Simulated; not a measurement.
The cost of calculations on C4H5F3

C4H5F3 (SMILES CC=CC(F)(F)F) has 12 atoms, and is taken here as neutral and with spin multiplicity 3, which need not be its ground state. A run at the r²SCAN50/cc-pVDZ level (123 basis functions) needed 4.9 s, on 4 threads of an Arm Neoverse V2.

Neighbour distances: C–F 1.34 to 1.35 Å, C–C 1.32 to 1.49 Å, C–H 1.08 to 1.09 Å. Single point, computed with an electronic-structure code. Settings: def2-SVP (123 functions); unrestricted; no search from other starts. r²SCAN-D4 took 4.2 s on 2 threads of an Intel Xeon Platinum 8259CL (Cascade Lake). Result: energy −454.23909 hartree.

Another geometry was used too. Neighbour distances: C–F 1.28 to 1.29 Å, C–C 1.27 to 1.43 Å, C–H 1.04 to 1.05 Å. The geometry need not be a minimum. Single point with forces, run with an electronic-structure code. Settings: cc-pVDZ (123 functions); unrestricted. r²SCAN50 took 4.9 s on 4 threads of an Arm Neoverse V2. Result: energy −454.47642 hartree, dipole 2.44 D.

The r²SCAN50/cc-pVDZ run was launched with:
    dft run in.yaml --threads 4 --pin off --events-out ev --progress --plain --max-ram 11315MiB

Times are wall-clock times, each measured once on a host shared with other jobs, which makes it rough. The program was a development build of December 2026, and later builds may differ in speed. Unless noted, its times include a search for a lower state from other starts. The results hold for the settings shown, and need not be converged.
